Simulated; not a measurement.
# CH5AlCl2F2: results and run times by method

CH5AlCl2F2 has 11 atoms, and is taken here as neutral and with spin multiplicity 1. A run at the PBE0-D4/def2-SVP level (121 basis functions) finished in 9.3 s, on 8 threads of an Arm Neoverse V2.

Neighbour distances at the start: Al–Cl 2.09 to 2.20 Å, Al–C 1.92 Å, F–H 0.91 Å, C–H 1.10 Å. No bond of normal length joins CH3AlCl2, HF and HF, which come within 2.17 Å. Geometry optimisation, computed with an electronic-structure code. Settings: def2-SVP (121 functions). r²SCANh-D4 took 2.1 min on 4 threads of an Arm Neoverse N1. Result: energy −1403.07394 hartree, dipole 2.39 D.

Another geometry was used too. Neighbour distances include: Al–Cl 2.11 to 2.20 Å, Al–F 1.91 Å, Al–C 1.93 Å, Cl–H 1.66 Å. No bond of normal length joins CH5AlCl2F and F, which come within 1.10 Å. The geometry need not be a minimum. Single point with forces, run with an electronic-structure code. Settings: def2-SVP (121 functions); no search from other starts. PBE0-D4 took 9.3 s on 8 threads of an Arm Neoverse V2. Result: energy −1402.62781 hartree.

The PBE0-D4 run was launched with `dft run in.yaml --threads 8 --pin off --events-out ev --progress --plain --max-ram 19148MiB`.

Each time is the wall time of a single run on a host shared with other jobs, which makes it rough. The program was a development build of December 2026, and later builds may differ in speed. Unless noted, its times include a search for a lower state from other starts. Results belong to these settings; their convergence is not shown here.
